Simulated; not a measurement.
# C2H4NO: results and run times by method

C2H4NO (SMILES COC=[N-]) has 8 atoms, and is taken here with a charge of −1 and with spin multiplicity 1. A geometry optimisation at the PBE0-D4/def2-SVP level (76 basis functions) needed 44 s, on 2 threads of an Arm Neoverse V1. Every run below took under a minute.

Neighbour distances at the start: C–O 1.37 to 1.63 Å, C–N 1.18 Å, C–H 1.10 to 1.11 Å. Geometry optimisations, run with an electronic-structure code.
- BLYP (def2-SVP, 76 functions): 39 s on 1 thread of an Arm Neoverse V1; energy −208.32008 hartree
- B3LYP-D4 (6-31G, 44 functions): 41 s on 1 thread of an Arm Neoverse N1; energy −208.48443 hartree
- PBE0-D4 (def2-SVP, 76 functions; unrestricted): 44 s on 2 threads of an Arm Neoverse V1; energy −208.14713 hartree

No ratio to BLYP/def2-SVP is drawn for B3LYP-D4/6-31G or PBE0-D4/def2-SVP, since the runs differ in hardware and settings.

The PBE0-D4/def2-SVP run was launched with `dft run input.yaml --threads 2 --pin off --max-ram 3072MiB --backend cpu --events-out ev --progress --plain --runs-dir out`.

Each time is the wall time of a single run on a host shared with other jobs, which makes it rough. The times of the program are those of a development build of December 2026. Unless noted, its times include a search for a lower state from other starts. Results belong to these settings; their convergence is not shown here.
